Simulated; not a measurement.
# GaP at 3 levels of theory: results, times and hardware

The system is a crystal of composition GaP. A run at the r²SCAN level (8 atoms, 6×6×2 k mesh) finished in 18 s, on 2 threads of an Intel Xeon at 2.5 GHz (Skylake/Cascade Lake). Every run below took under a minute.

Cell: 8 atoms, space group C2/m, edges of 3.413, 3.413 and 9.553 Å, angles of 99.1°, 99.1° and 87.5°, 13.55 Å³ per atom. Single points with forces and stress, computed with an electronic-structure code. Settings: a 6×6×2 k mesh; no spin polarisation.
- LDA (plane waves to 420 eV with PAW): 11 s on 1 thread of an Intel Xeon at 2.5 GHz (Skylake/Cascade Lake); no gap, pressure 22.1 GPa, largest force 0.112 eV/Å
- PBE (plane waves to 420 eV with PAW): 16 s on 1 thread of an Intel Xeon at 2.5 GHz (Skylake/Cascade Lake); no gap, pressure 30.7 GPa, largest force 0.074 eV/Å
- r²SCAN (plane waves to 500 eV with PAW): 18 s on 2 threads of an Intel Xeon at 2.5 GHz (Skylake/Cascade Lake); no gap, pressure 28.6 GPa, largest force 0.273 eV/Å

No ratio to PBE is drawn for r²SCAN, since the runs differ in hardware and settings.

The r²SCAN run was launched with `dft run input.yaml --threads 2 --pin off --max-ram 5120MiB --backend cpu --events-out ev --progress --plain --runs-dir out`.

Times are wall-clock times, each measured once on a shared host, where other jobs can slow it. The program was a development build of December 2026, and later builds may differ in speed. Results belong to these settings; their convergence is not shown here.
